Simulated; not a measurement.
# Timings for CHFOSe: HF and r²SCAN

CHFOSe (SMILES F[SeH].[C-]#[O+]) has 5 atoms, and is taken here as neutral and with spin multiplicity 1. A run at the r²SCAN-D4/def2-SVP level (79 basis functions) finished in 2.0 s, on 1 thread of an Arm Neoverse V1. Every run below took under ten seconds.

Neighbour distances: Se–F 1.82 Å, C–O 1.13 Å, Se–H 1.51 Å. No bond of normal length joins CO and HSeF, which come within 1.64 Å. Single points, computed with an electronic-structure code. Hardware for each run: 1 thread of an Arm Neoverse V1.
- r²SCAN-D4 (def2-SVP, 79 functions; no search from other starts): 2.0 s; energy −2614.68857 hartree
- HF (STO-3G, 34 functions): 0.20 s; energy −2583.31446 hartree

No ratio is drawn from the two times, since the runs differ in settings.

The r²SCAN-D4/def2-SVP run was launched with `dft run input.yaml --threads 1 --pin off --max-ram 2610MiB --events-out events.jsonl --progress --plain --runs-dir runs`.

Each time is the wall time of a single run on a shared host, where other jobs can slow it. The times of the program are those of a development build of December 2026. Unless noted, its times include a search for a lower state from other starts. The results hold for the settings shown, and need not be converged.
